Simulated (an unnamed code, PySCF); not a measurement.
C9H12 at 9 levels of theory: results, times and hardware

C9H12 (SMILES CCc1ccccc1C) has 21 atoms, and is taken here as neutral and with spin multiplicity 1. A run at the MP2/cc-pVTZ level (429 basis functions) took 33 s in the unnamed code, on 4 threads of an Intel Xeon at 2.5 GHz (Skylake/Cascade Lake).

Neighbour distances: C–C 1.39 to 1.53 Å, C–H 1.08 to 1.09 Å. Single points, computed with the unnamed code. Hardware for each run: 4 threads of an Intel Xeon at 2.5 GHz (Skylake/Cascade Lake).

Method     Basis                    Energy (hartree)  Dipole (D)  Wall time  Notes
PBE-D4     def2-TZVPP               −349.86022        0.65        10 s       also forces
r²SCAN-D4  def2-TZVPP               −350.11175        0.68        17 s       also forces
B3LYP-D4   def2-TZVPP               −350.36423        0.62        19 s       also forces
PBE0-D4    def2-TZVPP               −349.90732        0.64        21 s       also forces
ωB97M-V    def2-TZVPP               −350.15094        0.61        42 s       also forces
B2PLYP     def2-TZVPP               −349.99459        –           35 s
MP2        cc-pVTZ (429 functions)  −349.40531        –           33 s

With matching settings and hardware, r²SCAN-D4/def2-TZVPP took about 1.6 times as long as PBE-D4/def2-TZVPP, and ωB97M-V/def2-TZVPP about 4.1 times. No ratio to PBE-D4/def2-TZVPP is drawn for B2PLYP/def2-TZVPP or MP2/cc-pVTZ, since the runs differ in settings.

Another geometry was used too. Neighbour distances: C–C 1.38 to 1.53 Å, C–H 1.08 to 1.09 Å. Single points, run with PySCF 2.14.0. Settings: def2-SVP (186 functions). Hardware for each run: 1 thread of an Intel Xeon at 2.7 GHz.

Method  Energy (hartree)  HOMO–LUMO gap (eV)  Dipole (D)  Notes
PBE     −349.46125        4.93                0.66
ωB97X   −349.84966        11.08               0.61
B2PLYP  −349.53358        –                   –           9 frozen orbitals

The MP2/cc-pVTZ run was launched with:
    dft run input.yaml --threads 4 --pin off --max-ram 11264MiB --backend cpu --events-out ev --progress --plain --runs-dir out

Times are wall-clock times, each measured once on a shared host, where other jobs can slow it. The times of the unnamed code are those of a development build of December 2026. Unless noted, its times include a search for a lower state from other starts. Results belong to these settings; their convergence is not shown here.
